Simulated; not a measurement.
# How long does PBE0 take for C13H22N2?

C13H22N2 (SMILES [C-]#[N+]CCCCCCCCCCCC#N) has 37 atoms, and is taken here as neutral and with spin multiplicity 3, which need not be its ground state. A run at the PBE0-D4/def2-TZVP level (597 basis functions) needed 10 s, on one NVIDIA H100 GPU and 2 threads of an AMD EPYC 7R13 (Zen 3). Every run below took under a minute.

Neighbour distances: C–N 1.17 to 1.42 Å, C–C 1.46 to 1.54 Å, C–H 1.11 Å. Single points, computed with an electronic-structure code. Settings: def2-TZVP (597 functions); unrestricted; no search from other starts; density fitting. Each run used one NVIDIA H100 GPU and 2 threads of an AMD EPYC 7R13 (Zen 3).
- PBE-D4 (started from an earlier run): 9.0 s; energy −617.29009 hartree
- PBE0-D4: 10 s; energy −617.36500 hartree

No ratio is drawn from the two times, since the runs differ in settings.

The PBE0-D4 run was launched with `dft run in.yaml --threads 2 --pin off --events-out ev --progress --plain --max-ram 32768MiB --backend cuda --devices 0, --max-vram 18GiB`.

Each time is the wall time of a single run on a host shared with other jobs, which makes it rough. Other jobs may have used the GPU too. The program was a development build of December 2026, and later builds may differ in speed. Results belong to these settings; their convergence is not shown here.
